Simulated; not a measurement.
# AlSi2NH8O: results and run times by method

AlSi2NH8O (SMILES O[SiH2]N[SiH2][AlH2]) has 13 atoms, and is taken here as neutral and with spin multiplicity 1. A run at the CCSD(T)/def2-TZVPP level (300 basis functions) needed 4.4 min, on 4 threads of an Arm Neoverse V1. Every run below took under five minutes.

Neighbour distances include: Al–Si 2.46 Å, Si–O 1.65 Å, Si–N 1.72 to 1.74 Å, Si–H 1.48 to 1.50 Å. Single points, run with an electronic-structure code. Hardware for each run: 4 threads of an Arm Neoverse V1.

| Method | Basis | Energy (hartree) | Correlation energy (hartree) | HOMO–LUMO gap (eV) | Dipole (D) | Wall time | Notes |
| --- | --- | --- | --- | --- | --- | --- | --- |
| PBE-D4 | def2-TZVPP (300 functions) | −955.77175 | – | 3.09 | 2.01 | 3.5 s | also forces |
| r²SCAN-D4 | def2-TZVPP (300 functions) | −956.21413 | – | 3.59 | 2.07 | 7.0 s | also forces |
| PBE0-D4 | def2-TZVPP (300 functions) | −955.86192 | – | 5.00 | – | 4.7 s |  |
| ωB97M-V | def2-TZVPP (300 functions) | −956.24562 | – | 8.68 | 2.12 | 17 s | also forces |
| ωB97X-V | def2-TZVPP (300 functions) | −956.19060 | – | 9.17 | – | 11 s |  |
| B2PLYP | def2-TZVPP (300 functions) | −955.90993 | – | – | – | 8.0 s | 17 frozen orbitals |
| MP2 | def2-QZVPP (564 functions) | −954.80200 | −0.83808 | – | – | 34 s | 17 frozen orbitals |
| CCSD(T) | def2-TZVPP (300 functions) | −954.79785 | −0.86632 | – | – | 4.4 min | 17 frozen orbitals |

On like hardware and at like settings, r²SCAN-D4/def2-TZVPP took about 2.0 times as long as PBE-D4/def2-TZVPP, and ωB97M-V/def2-TZVPP about 4.8 times. No ratio to PBE-D4/def2-TZVPP is drawn for the other higher levels, since the runs differ in settings.

The CCSD(T)/def2-TZVPP run was launched with `dft run in.yaml --threads 4 --pin off --events-out ev --progress --plain --max-ram 10444MiB`.

Times are wall-clock times, each measured once on a host shared with other jobs, which makes it rough. The times of the program are those of a development build of December 2026. Unless noted, its times include a search for a lower state from other starts. The results hold for the settings shown, and need not be converged.
